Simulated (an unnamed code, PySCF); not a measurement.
# Timings for C7H6N2: r²SCAN, CCSD(T) and more

C7H6N2 (SMILES N#Cc1ccccc1N) has 15 atoms, and is taken here as neutral and with spin multiplicity 1. A run at the CCSD(T)/def2-SVP level (156 basis functions) needed 4.3 min in the unnamed code, on 2 threads of an AMD EPYC (Zen 3). Every run below took under five minutes.

Neighbour distances: C–N 1.16 to 1.37 Å, C–C 1.39 to 1.43 Å, N–H 1.01 Å, C–H 1.09 Å. Single points, run with the unnamed code. Hardware for each run: 2 threads of an AMD EPYC (Zen 3).
- MP2 (def2-TZVPP, 363 functions; 9 frozen orbitals): 90 s; energy −379.08983 hartree, correlation energy −1.48325 hartree
- CCSD(T) (def2-SVP, 156 functions; 9 frozen orbitals): 4.3 min; energy −378.50197 hartree, correlation energy −1.31584 hartree

No ratio is drawn from the two times, since the runs differ in settings.

Another geometry was used too. Neighbour distances: C–N 1.15 to 1.36 Å, C–C 1.38 to 1.41 Å, N–H 1.00 to 1.01 Å, C–H 1.08 Å. TDDFT calculation with polarisability and fields on a grid, run with PySCF 2.14.0 (with in-house routines). Settings: def2-SVPD (228 functions); density fitting; PBE0 (6 singlets and 2 triplets). Result: lowest singlet excitation 4.32 eV, HOMO–LUMO gap 5.19 eV.

Neighbour distances: C–N 1.15 to 1.36 Å, C–C 1.38 to 1.41 Å, N–H 1.00 to 1.01 Å, C–H 1.08 Å. Single point, run with the unnamed code. Settings: def2-SVP (156 functions); no search from other starts. r²SCAN-D4 took 7.2 s on 2 threads of an AMD EPYC (Zen 3). Result: energy −379.35891 hartree, HOMO–LUMO gap 3.67 eV.

The CCSD(T)/def2-SVP run was launched with `dft run input.yaml --threads 2 --pin off --max-ram 5220MiB --events-out events.jsonl --progress --plain --runs-dir runs`.

Each time is the wall time of a single run on a host shared with other jobs, which makes it rough. The times of the unnamed code are those of a development build of December 2026. Unless noted, its times include a search for a lower state from other starts. Results belong to these settings; their convergence is not shown here.
